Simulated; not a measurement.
# C13H20ClMoO2P at 7 levels of theory: results, times and hardware

C13H20ClMoO2P has 38 atoms, and is taken here as neutral and with spin multiplicity 1. A run at the RPA@PBE/def2-SVP level (377 basis functions) took 7.5 s, on one NVIDIA H100 GPU and 2 threads of an AMD EPYC 7R13 (Zen 3), building on an earlier run.

Neighbour distances include: Mo–Cl 2.51 Å, Mo–P 2.50 Å, Mo–C 1.94 to 2.42 Å, C–P 1.85 to 1.87 Å. Single points, computed with an electronic-structure code. Settings: no search from other starts. Hardware for each run: one NVIDIA H100 GPU and 2 threads of an AMD EPYC 7R13 (Zen 3).

| Method | Basis | Energy (hartree) | Correlation energy (hartree) | HOMO–LUMO gap (eV) | Wall time | Notes |
| --- | --- | --- | --- | --- | --- | --- |
| PBE-D4 | def2-SVP (377 functions) | −1525.97137 | – | 2.35 | 3.6 s | core potential; started from an earlier run |
| r²SCAN-D4 | def2-TZVP (699 functions) | −1527.71234 | – | 2.59 | 4.9 s | density fitting; core potential; started from an earlier run |
| HF | STO-3G (140 functions) | −5373.21446 | – | 10.91 | 2.1 s |  |
| B3LYP-D4 | def2-TZVP (699 functions) | −1528.20934 | – | 3.79 | 3.7 s | density fitting; core potential; started from an earlier run |
| PBE0-D4 | def2-SVP (377 functions) | −1526.04677 | – | 4.22 | 4.5 s | core potential; started from an earlier run |
| MP2 | def2-SVP (377 functions) | −1523.63915 | −2.89906 | – | 3.8 s | 25 frozen orbitals; core potential; started from an earlier run |
| RPA@PBE | def2-SVP (377 functions) | −1525.00017 | −4.43713 | – | 7.5 s | 25 frozen orbitals; core potential; started from an earlier run |

No ratio to PBE-D4/def2-SVP is drawn for the higher levels, because of different settings or a start from an earlier run.

The RPA@PBE/def2-SVP run was launched with `dft run in.yaml --threads 2 --pin off --events-out ev --progress --plain --max-ram 22528MiB --backend cuda --devices 0, --max-vram 18GiB`.

Times are wall-clock times, each measured once on a shared host, where other jobs can slow it. Other jobs may have used the GPU too. The times of the program are those of a development build of December 2026. Results belong to these settings; their convergence is not shown here.
